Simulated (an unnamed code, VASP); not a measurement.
# Rb3LuF6: PBEsol and r²SCAN

The system is a crystal of composition Rb3LuF6. A relaxation of cell and atoms at the r²SCAN+rVV10 level (10 atoms, 4×4×4 k mesh) finished in 2.9 min in the unnamed code, on 4 threads of an Arm Neoverse V1.

Starting cell: 10 atoms, space group R3, edges of 6.676 Å, angles of 59.4°, 20.76 Å³ per atom. Relaxation of cell and atoms, computed with the unnamed code. Further output: fields on a grid. Settings: plane waves to 500 eV with PAW; a 4×4×4 k mesh; no spin polarisation. r²SCAN+rVV10 took 2.9 min on 4 threads of an Arm Neoverse V1. Result: relaxed volume 20.11 Å³/atom, gap 5.74 eV.

The cell is the same as at the start above. Single point with forces and stress, computed with VASP 6.6.1. Settings: plane waves to 600 eV with PAW (F, Lu, Rb_sv); a 4×4×4 k mesh; no spin polarisation; PBEsol. Result: gap 5.20 eV, pressure 0.2 GPa, largest force 0.085 eV/Å.

The r²SCAN+rVV10 run was launched with `dft run input.yaml --threads 4 --pin off --max-ram 4608MiB --backend cpu --events-out ev --progress --plain --runs-dir out`.

Each time is the wall time of a single run on a host shared with other jobs, which makes it rough. The unnamed code was a development build of December 2026, and later builds may differ in speed. Gaps are read on the k mesh, which can miss the band edges. The results hold for the settings shown, and need not be converged.
